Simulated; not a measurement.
# What PBE and CCSDT(Q) cost for VH2O

VH2O has 4 atoms, and is taken here as neutral and with spin multiplicity 6, which need not be its ground state. A run at the CCSDT(Q)/def2-SVP level (55 basis functions) needed 2.1 min, on 1 thread of an Arm Neoverse V2. Every run below took under five minutes.

Neighbour distances: O–H 0.96 Å. No bond of normal length joins V and H2O, which come within 2.98 Å. The geometry need not be a minimum. Single points, computed with an electronic-structure code. Settings: def2-SVP (55 functions). Hardware for each run: 1 thread of an Arm Neoverse V2.

| Method | Energy (hartree) | Correlation energy (hartree) | Wall time | Notes |
| --- | --- | --- | --- | --- |
| PBE | −1019.80303 | – | 20 s | unrestricted |
| revPBE | −1019.99565 | – | 21 s | unrestricted |
| B97M-V | −1019.87096 | – | 2.9 min | unrestricted |
| r²SCAN | −1020.05634 | – | 57 s | unrestricted |
| HF | −1018.69849 | – | 4.0 s | unrestricted |
| B3LYP | −1020.14076 | – | 5.5 s | unrestricted |
| PBE0 | −1019.84143 | – | 7.5 s | unrestricted |
| ωB97M-V | −1020.02683 | – | 43 s | unrestricted |
| B2PLYP | −1019.78326 | – | 11 s | 10 frozen orbitals; unrestricted |
| MP2 | −1019.08695 | −0.38846 | 7.5 s | 6 frozen orbitals; unrestricted; also forces |
| RPA@PBE | −1019.11270 | −0.42636 | 23 s | 10 frozen orbitals; unrestricted |
| MRCISD+Q(7,7) | −1018.95513 | – | 17 s | frozen core; restricted open-shell |
| CCSD(T) | −1018.95795 | −0.25946 | 46 s | 10 frozen orbitals; unrestricted |
| CCSDT(Q) | −1018.95879 | −0.26030 | 2.1 min | 10 frozen orbitals; unrestricted |

No ratio to PBE is drawn for the higher levels, because of different settings or searches for a lower state. CCSDT(Q) lies 0.84 millihartree below CCSD(T).

The CCSDT(Q) run was launched with `dft run in.yaml --threads 1 --pin off --events-out ev --progress --plain --max-ram 2393MiB`.

Times are wall-clock times, each measured once on a host shared with other jobs, which makes it rough. The program was a development build of December 2026, and later builds may differ in speed. Unless noted, its times include a search for a lower state from other starts. Results belong to these settings; their convergence is not shown here.
